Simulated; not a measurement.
# What PBE and PBE0 cost for Sn6S6

Sn6S6 has 12 atoms, and is taken here with a charge of −1 and with spin multiplicity 2. A run at the PBE0-D4/def2-SVP level (264 basis functions) needed 1.8 min, on 4 threads of an Arm Neoverse V2. Every run below took under five minutes.

Neighbour distances: Sn–Sn 3.34 Å, Sn–S 2.51 to 2.94 Å. Single points, computed with an electronic-structure code. Settings: def2-SVP (264 functions); no search from other starts; core potential. Hardware for each run: 4 threads of an Arm Neoverse V2.

| Method | Energy (hartree) | Wall time | Notes |
| --- | --- | --- | --- |
| PBE-D4 | −3673.88282 | 28 s | unrestricted; started from an earlier run |
| B3LYP5 | −3674.43578 | 73 s | restricted open-shell; also forces |
| PBE0-D4 | −3674.08779 | 1.8 min | unrestricted |

No ratio to PBE-D4 is drawn for B3LYP5 or PBE0-D4, since the runs differ in settings. The highest filled level lies above zero in at least one run, where the extra charge is then held only by the finite basis.

The PBE0-D4 run was launched with `dft run in.yaml --threads 4 --pin off --events-out ev --progress --plain --max-ram 6963MiB`.

Times are wall-clock times, each measured once on a host shared with other jobs, which makes it rough. The program was a development build of December 2026, and later builds may differ in speed. The results hold for the settings shown, and need not be converged.
